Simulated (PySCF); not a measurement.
# C12H14O2: results and run times by method

C12H14O2 (SMILES CC(=O)OC1CCc2ccccc2C1) has 28 atoms, and is taken here as neutral and with spin multiplicity 1. An NMR calculation at the PBE0/pcSseg-1 level (308 basis functions) took 43 s in PySCF, on 2 threads of an Intel Xeon 6975P-C (Granite Rapids). Every run below took under a minute.

Neighbour distances: C–O 1.20 to 1.43 Å, C–C 1.39 to 1.52 Å, C–H 1.09 to 1.11 Å. NMR calculations, computed with PySCF 2.14.0 (with in-house routines). Settings: pcSseg-1 (308 functions); density fitting. Hardware for each run: 2 threads of an Intel Xeon 6975P-C (Granite Rapids).

| Method | Mean C shielding (ppm) | Mean H shielding (ppm) | HOMO–LUMO gap (eV) | Wall time | Notes |
| --- | --- | --- | --- | --- | --- |
| B97-2 | 87.5 | 27.49 | 6.35 | 42 s |  |
| PBE0 | 86.4 | 27.36 | 6.62 | 43 s | also field gradients |

No ratio is drawn from the two times, since the runs differ in settings.

Each time is the wall time of a single run on a host shared with other jobs, which makes it rough. The results hold for the settings shown, and need not be converged.
